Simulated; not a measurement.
# What PBE and CCSDT(Q) cost for C2Al

C2Al has 3 atoms, and is taken here as neutral and with spin multiplicity 4, which need not be its ground state. A run at the CCSDT(Q)/cc-pVTZ level (94 basis functions) took 44 s, on one NVIDIA H100 GPU and 2 threads of an AMD EPYC 7R13 (Zen 3).

Neighbour distances: Al–C 1.93 Å. Single points, run with an electronic-structure code.

| Method | Basis | Energy (hartree) | Correlation energy (hartree) | Wall time | Hardware | Notes |
| --- | --- | --- | --- | --- | --- | --- |
| PBE | cc-pVTZ (94 functions) | −318.03686 | – | 32 s | 1 × NVIDIA H100 + 2 threads, AMD EPYC 7R13 (Zen 3) | unrestricted |
| r²SCAN | def2-QZVPP (184 functions) | −318.22008 | – | 2.0 min | 1 thread, Arm Neoverse V1 | unrestricted |
| HF | cc-pVTZ (94 functions) | −317.36856 | – | 12 s | 1 thread, AMD EPYC 7R13 (Zen 3) | unrestricted |
| B3LYP | cc-pVTZ (94 functions) | −318.29174 | – | 20 s | 1 × NVIDIA H100 + 2 threads, AMD EPYC 7R13 (Zen 3) | unrestricted |
| r²SCAN0 | cc-pVTZ (94 functions) | −318.19273 | – | 12 s | 1 × NVIDIA H100 + 2 threads, AMD EPYC 7R13 (Zen 3) | unrestricted |
| ωB97M-V | def2-QZVPP (184 functions) | −318.22698 | – | 3.2 min | 1 thread, Arm Neoverse V1 | unrestricted |
| B2PLYP | cc-pVTZ (94 functions) | −318.08157 | – | 13 s | 1 × NVIDIA H100 + 2 threads, AMD EPYC 7R13 (Zen 3) | 7 frozen orbitals; unrestricted |
| MP2 | cc-pVDZ (46 functions) | −317.51036 | −0.22121 | 1.9 s | 1 thread, Arm Neoverse V2 | no frozen orbitals; restricted open-shell |
| RPA@PBE | cc-pVTZ (94 functions) | −317.83461 | −0.52301 | 19 s | 1 × NVIDIA H100 + 2 threads, AMD EPYC 7R13 (Zen 3) | 7 frozen orbitals; unrestricted |
| CCSDT(Q) | cc-pVTZ (94 functions) | −317.68548 | −0.31691 | 44 s | 1 × NVIDIA H100 + 2 threads, AMD EPYC 7R13 (Zen 3) | 7 frozen orbitals; unrestricted |

No ratio to PBE/cc-pVTZ is drawn for the higher levels, because of different hardware or settings or searches for a lower state. ⟨S²⟩ of the unrestricted determinant reaches 4.98, against 3.75 for a pure spin state. The T1 diagnostic reaches 0.063, so coupled cluster is less dependable here than usual. A busy host probably lengthened several of these runs.

Another geometry was used too. Neighbour distances: Al–C 1.94 to 1.98 Å. The geometry need not be a minimum. Single points, run with an electronic-structure code. Settings: cc-pVDZ (46 functions); unrestricted. Hardware for each run: 1 thread of an Arm Neoverse V2.

| Method | Energy (hartree) | Correlation energy (hartree) | Wall time | Notes |
| --- | --- | --- | --- | --- |
| PBE | −318.00998 | – | 26 s |  |
| BCCD | −317.57614 | −0.23425 | 1.5 s | 7 frozen orbitals; no search from other starts |

No cost ratio is given, since the runs differ in settings. ⟨S²⟩ of the unrestricted determinant reaches 5.00, against 3.75 for a pure spin state. The T1 diagnostic reaches 0.082, so coupled cluster is less dependable here than usual.

The CCSDT(Q)/cc-pVTZ run was launched with `dft run in.yaml --threads 2 --pin off --events-out ev --progress --plain --max-ram 24576MiB --backend cuda --devices 0, --max-vram 18GiB`.

Each time is the wall time of a single run on a host shared with other jobs, which makes it rough. Other jobs may have used the GPU too. The program was a development build of December 2026, and later builds may differ in speed. Unless noted, its times include a search for a lower state from other starts. Results belong to these settings; their convergence is not shown here.
